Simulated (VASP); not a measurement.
# What PBE and r²SCAN cost for Be2CdSe

The system is a crystal of composition Be2CdSe. A run at the r²SCAN level (8 atoms, 10×10×2 k mesh) finished in 14 min in VASP, with 1 MPI rank on an Intel Xeon.

Cell: 8 atoms, space group P4/nmm, edges of 3.466, 3.466 and 14.637 Å, angles of 90°, 21.98 Å³ per atom. Single points with forces and stress, run with VASP 6.6.1. Settings: no spin polarisation. Each one ran with 1 MPI rank on an Intel Xeon.

| Method | Basis | k mesh | Gap (eV) | Pressure (GPa) | Largest force (eV/Å) | Wall time |
| --- | --- | --- | --- | --- | --- | --- |
| PBE | PAW (Be, Cd, Se), 600 eV | 10×10×4 | none | 0.1 | 0.043 | 4.9 min |
| r²SCAN | PAW (Be, Cd, Se), 660 eV | 10×10×2 | none | −0.6 | 0.143 | 14 min |

No cost ratio is given, since the runs differ in settings. The time of r²SCAN includes a first step with PBE, which took 4.0 min.

Each step of the r²SCAN run was launched with `mpirun -np 1 vasp_std > vasp.out`.

Times are wall-clock times, each measured once on a shared host, where other jobs can slow it. Results belong to these settings; their convergence is not shown here.
